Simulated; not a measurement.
# C3H7NSSi: results and run times by method

C3H7NSSi (SMILES C[SiH](C#N)CS) has 13 atoms, and is taken here as neutral and with spin multiplicity 1. A run at the CCSD(T)/def2-SVP level (127 basis functions) needed 7.2 s, on 2 threads of an Intel Xeon 6975P-C (Granite Rapids). Every run below took under ten seconds.

Neighbour distances include: C–S 1.84 Å, Si–C 1.88 to 1.89 Å, C–N 1.16 Å, S–H 1.35 Å. Single points, computed with an electronic-structure code. Hardware for each run: 2 threads of an Intel Xeon 6975P-C (Granite Rapids).
- MP2 (def2-TZVPP, 306 functions; 14 frozen orbitals): 6.9 s; energy −859.68846 hartree, correlation energy −0.98524 hartree
- CCSD(T) (def2-SVP, 127 functions; 14 frozen orbitals): 7.2 s; energy −859.14632 hartree, correlation energy −0.88365 hartree

No cost ratio is given, since the runs differ in settings.

Another geometry was used too. Neighbour distances include: C–S 1.83 Å, Si–C 1.88 to 1.91 Å, C–N 1.15 Å, S–H 1.33 Å. Single point, computed with an electronic-structure code. Settings: def2-SVP (127 functions); no search from other starts. r²SCAN-D4 took 1.6 s on 2 threads of an Intel Xeon 6975P-C (Granite Rapids). Result: energy −860.47019 hartree, HOMO–LUMO gap 4.79 eV.

The CCSD(T)/def2-SVP run was launched with `dft run input.yaml --threads 2 --pin off --max-ram 5220MiB --events-out events.jsonl --progress --plain --runs-dir runs`.

Times are wall-clock times, each measured once on a shared host, where other jobs can slow it. The program was a development build of December 2026, and later builds may differ in speed. Unless noted, its times include a search for a lower state from other starts. The results hold for the settings shown, and need not be converged.
